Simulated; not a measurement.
# How long does r²SCAN take for Pt9Cu3B5?

The system is a crystal of composition Pt9Cu3B5. A run at the r²SCAN level (17 atoms, 5×5×11 k mesh) finished in 5.4 min, on 1 thread of an Arm Neoverse V1. Every run below took under ten minutes.

Cell: 17 atoms, space group P-62m, edges of 9.046, 9.046 and 2.960 Å, angles of 90°, 90° and 120°, 12.34 Å³ per atom. Single points with forces and stress, computed with an electronic-structure code. Settings: no spin polarisation.

| Method | Basis | k mesh | Gap (eV) | Pressure (GPa) | Largest force (eV/Å) | Wall time | Hardware | Notes |
| --- | --- | --- | --- | --- | --- | --- | --- | --- |
| PBE | PAW, 420 eV | 3×3×6 | none | 4.1 | 0.153 | 13 s | 4 threads, Arm Neoverse V1 |  |
| r²SCAN | PAW, 500 eV | 5×5×11 | none | −0.8 | 0.059 | 5.4 min | 1 thread, Arm Neoverse V1 | also populations and field gradients |

No cost ratio is given, since the runs differ in hardware and settings.

The r²SCAN run was launched with `dft run input.yaml --threads 1 --pin off --max-ram 2560MiB --backend cpu --events-out ev --progress --plain --runs-dir out`.

Each time is the wall time of a single run on a host shared with other jobs, which makes it rough. The times of the program are those of a development build of December 2026. The results hold for the settings shown, and need not be converged.
